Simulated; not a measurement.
BH2TeO at 6 levels of theory: results, times and hardware

BH2TeO has 5 atoms, and is taken here with a charge of −1 and with spin multiplicity 1. A run at the CCSD(T)/def2-TZVPPD level (170 basis functions) needed 25 s, on 2 threads of an Arm Neoverse V2. Every run below took under a minute.

Neighbour distances: Te–O 1.86 Å, B–Te 2.08 Å, B–H 1.20 to 1.21 Å. Single points, computed with an electronic-structure code. Settings: def2-TZVPPD (170 functions); core potential. Each one ran with 2 threads of an Arm Neoverse V2.

Method     Energy (hartree)  Correlation energy (hartree)  HOMO–LUMO gap (eV)  Wall time  Notes
PBE-D4     −369.24162        –                             –                   1.8 s
r²SCAN-D4  −369.41054        –                             –                   3.5 s
B3LYP-D4   −369.46239        –                             –                   2.9 s
PBE0-D4    −369.25114        –                             3.93                2.4 s
ωB97M-V    −369.28574        –                             –                   9.5 s
CCSD(T)    −368.58375        −0.85710                      –                   25 s       6 frozen orbitals

On like hardware and at like settings, r²SCAN-D4 took about 2.0 times as long as PBE-D4, ωB97M-V about 5.4 times and CCSD(T) about 14 times.

The CCSD(T) run was launched with:
    dft run in.yaml --threads 2 --pin off --events-out ev --progress --plain --max-ram 4352MiB

Times are wall-clock times, each measured once on a host shared with other jobs, which makes it rough. The times of the program are those of a development build of December 2026. Unless noted, its times include a search for a lower state from other starts. The results hold for the settings shown, and need not be converged.
